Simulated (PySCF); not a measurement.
# The cost of calculations on C7H13ClSi

C7H13ClSi (SMILES [SiH3]C1CC2(CCC2)C1Cl) has 22 atoms, and is taken here as neutral and with spin multiplicity 1. An NMR calculation at the CAM-B3LYP/pcSseg-1 level (232 basis functions) took 67 s in PySCF, on 1 thread of an AMD EPYC 7B13 (Zen 3).

Neighbour distances include: C–Cl 1.78 Å, Si–C 1.90 Å, C–C 1.53 to 1.54 Å, Si–H 1.46 Å. NMR calculation, computed with PySCF 2.14.0 (with in-house routines). Settings: pcSseg-1 (232 functions); density fitting; continuum solvent, dimethylsulfoxide. CAM-B3LYP took 67 s on 1 thread of an AMD EPYC 7B13 (Zen 3). Result: mean C shielding 148.3 ppm, mean H shielding 29.16 ppm, HOMO–LUMO gap 10.74 eV.

Another geometry was used too. Neighbour distances include: C–Cl 1.77 Å, Si–C 1.90 Å, C–C 1.54 to 1.56 Å, Si–H 1.45 Å. Single point, computed with PySCF 2.14.0 (with in-house routines). Settings: 6-31+G* (196 functions); density fitting. PBE took 50 s on 1 thread of an AMD EPYC 7B13 (Zen 3). Result: energy −1023.44542 hartree, HOMO–LUMO gap 5.63 eV, dipole 1.90 D.

Each time is the wall time of a single run on a shared host, where other jobs can slow it. Results belong to these settings; their convergence is not shown here.
